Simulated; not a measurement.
C4H6BrCl at 3 levels of theory: results, times and hardware

C4H6BrCl (SMILES C=C(Cl)CCBr) has 12 atoms, and is taken here as neutral and with spin multiplicity 1. A run at the CCSD(T)/def2-SVP level (136 basis functions) needed 23 s, on 4 threads of an Arm Neoverse V1. Every run below took under a minute.

Neighbour distances: C–Br 1.96 Å, C–Cl 1.76 Å, C–C 1.34 to 1.53 Å, C–H 1.10 to 1.11 Å. Single points, computed with an electronic-structure code. Each one ran with 4 threads of an Arm Neoverse V1.

Method   Basis                       Energy (hartree)  Correlation energy (hartree)  Wall time  Notes
MP2      def2-TZVPP (298 functions)  −3188.06433       −1.13615                      8.7 s      18 frozen orbitals
CCSD(T)  def2-SVP (136 functions)    −3187.28395       −1.00111                      23 s       18 frozen orbitals

No ratio is drawn from the two times, since the runs differ in settings.

Another geometry was used too. Neighbour distances: C–Br 1.95 Å, C–Cl 1.74 Å, C–C 1.32 to 1.52 Å, C–H 1.08 to 1.09 Å. Single point, computed with an electronic-structure code. Settings: def2-SVP (136 functions); no search from other starts. r²SCAN-D4 took 1.9 s on 4 threads of an Arm Neoverse V1. Result: energy −3189.67096 hartree.

The CCSD(T)/def2-SVP run was launched with:
    dft run input.yaml --threads 4 --pin off --max-ram 7830MiB --events-out events.jsonl --progress --plain --runs-dir runs

Each time is the wall time of a single run on a host shared with other jobs, which makes it rough. The program was a development build of December 2026, and later builds may differ in speed. Unless noted, its times include a search for a lower state from other starts. Results belong to these settings; their convergence is not shown here.
